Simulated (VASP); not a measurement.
# AcP: results and run times by method

The system is a crystal of composition AcP. A run at the HSE06 level (2 atoms, 6×6×6 k mesh) finished in 30 min in VASP, with 1 MPI rank on an AMD EPYC (Zen 5).

Cell: 2 atoms, space group Fm-3m, edges of 4.452 Å, angles of 60°, 31.19 Å³ per atom. Single points, computed with VASP 6.6.1. Settings: no spin polarisation.
- PBE (plane waves to 500 eV with PAW (Ac, P); 10×10×10 mesh; symmetry off): 4.1 min with 1 MPI rank on an AMD EPYC (Zen 5); gap 0.08 eV, pressure −0.1 GPa
- r²SCAN (plane waves to 800 eV with PAW (Ac, P); 10×10×10 mesh): 4.6 min with 1 MPI rank on an Intel Xeon; gap 0.38 eV, pressure 0.5 GPa
- HSE06 (plane waves to 400 eV with PAW (Ac, P); 6×6×6 mesh; also fields on a grid): 30 min with 1 MPI rank on an AMD EPYC (Zen 5); gap 0.55 eV, pressure −0.4 GPa

No ratio to PBE is drawn for r²SCAN or HSE06, since the runs differ in hardware or settings. The times of r²SCAN and HSE06 include a first step with PBE, which took 69 s and 9.6 s.

Each step of the HSE06 run was launched with `mpirun -np 1 vasp_std > vasp.out`.

Times are wall-clock times, each measured once on a shared host, where other jobs can slow it. Gaps are read on the k mesh, which can miss the band edges. Results belong to these settings; their convergence is not shown here.
